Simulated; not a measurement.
# Mg16O17: results and run times by method

The system is a supercell of composition Mg16O17. A run at the HSE06 level (33 atoms, 1×1×1 shifted k mesh) needed 22 s, on 8 threads of an Intel Xeon Platinum 8259CL (Cascade Lake). Every run below took under a minute.

Cell: 33 atoms, edges of 7.369 Å, angles of 109.5°, 9.33 Å³ per atom. Single points with forces, computed with an electronic-structure code. Settings: no spin polarisation.

| Method | Basis | k mesh | Gap (eV) | Largest force (eV/Å) | Wall time | Hardware |
| --- | --- | --- | --- | --- | --- | --- |
| LDA | PAW (an earlier set), 420 eV | 1×1×1 shifted | 5.29 | 0.442 | 1.7 s | 8 threads, Intel Xeon Platinum 8259CL (Cascade Lake) |
| PBEsol | PAW (an earlier set), 420 eV | 1×1×1 shifted | 5.35 | 0.233 | 1.9 s | 8 threads, Intel Xeon Platinum 8259CL (Cascade Lake) |
| r²SCAN | PAW (an earlier set), 500 eV | 1×1×1 shifted | 6.14 | 0.271 | 3.6 s | 8 threads, Intel Xeon Platinum 8259CL (Cascade Lake) |
| HSE06 | PAW (an earlier set), 420 eV | 1×1×1 shifted | 7.74 | 1.065 | 22 s | 8 threads, Intel Xeon Platinum 8259CL (Cascade Lake) |
| HSE06 | PAW (an earlier set), 420 eV | 1×1×1 shifted | 7.74 | 1.065 | 12 s | 1 × NVIDIA H100 + 2 threads, AMD EPYC 7R13 (Zen 3) |
| PBE0 | PAW (an earlier set), 420 eV | 1×1×1 | 7.16 | 1.078 | 9.5 s | 8 threads, Intel Xeon Platinum 8375C (Ice Lake) |

On like hardware and at like settings, HSE06 (CPU) took about 12 times as long as LDA. No ratio to LDA is drawn for r²SCAN, HSE06 (GPU) or PBE0, since the runs differ in hardware or settings. The gap is 2.45 eV wider with HSE06 (CPU) than with LDA.

The HSE06 (CPU) run was launched with `dft run input.yaml --threads 8 --pin off --max-ram 19783MiB --backend cpu --events-out ev --progress --plain --runs-dir out`.

Each time is the wall time of a single run on a shared host, where other jobs can slow it. Other jobs may have used the GPU too. The program was a development build of December 2026, and later builds may differ in speed. Gaps lie between the cell's highest filled and lowest empty level on the k mesh. The 1×1×1 mesh is coarse, and a denser one would cost more. Results belong to these settings; their convergence is not shown here.
